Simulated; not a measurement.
# The cost of calculations on La3HO5

La3HO5 has 9 atoms, and is taken here as neutral and with spin multiplicity 1. A run at the CCSD(T)/def2-SVP level (171 basis functions) finished in 3.0 min, on 4 threads of an Intel Xeon Platinum 8175M (Skylake), building on an earlier run.

Neighbour distances: La–La 3.39 to 3.63 Å, La–O 2.18 to 2.48 Å, O–O 1.50 Å, O–H 0.98 Å. Single points, run with an electronic-structure code. Settings: no search from other starts; core potential; started from an earlier run. Each run used 4 threads of an Intel Xeon Platinum 8175M (Skylake).
- PBE-D4 (def2-TZVP, 281 functions; also forces): 12 s; energy −471.64719 hartree, HOMO–LUMO gap 0.82 eV, dipole 3.71 D
- r²SCAN-D4 (def2-TZVP, 281 functions): 17 s; energy −471.81551 hartree, HOMO–LUMO gap 0.95 eV
- HF (def2-TZVP, 281 functions): 8.5 s; energy −468.73235 hartree, HOMO–LUMO gap 3.77 eV
- HSE06-D4 (def2-TZVP, 281 functions): 14 s; energy −471.51429 hartree, HOMO–LUMO gap 1.13 eV
- PBE0-D4 (def2-TZVP, 281 functions): 15 s; energy −471.53242 hartree, HOMO–LUMO gap 1.75 eV
- CCSD(T) (def2-SVP, 171 functions; 5 frozen orbitals): 3.0 min; energy −469.84310 hartree, correlation energy −1.57060 hartree

No ratio to PBE-D4/def2-TZVP is drawn for the higher levels, since the runs differ in settings.

The CCSD(T)/def2-SVP run was launched with `dft run in.yaml --threads 4 --pin off --events-out ev --progress --plain --max-ram 4787MiB`.

Each time is the wall time of a single run on a shared host, where other jobs can slow it. The program was a development build of December 2026, and later builds may differ in speed. The results hold for the settings shown, and need not be converged.
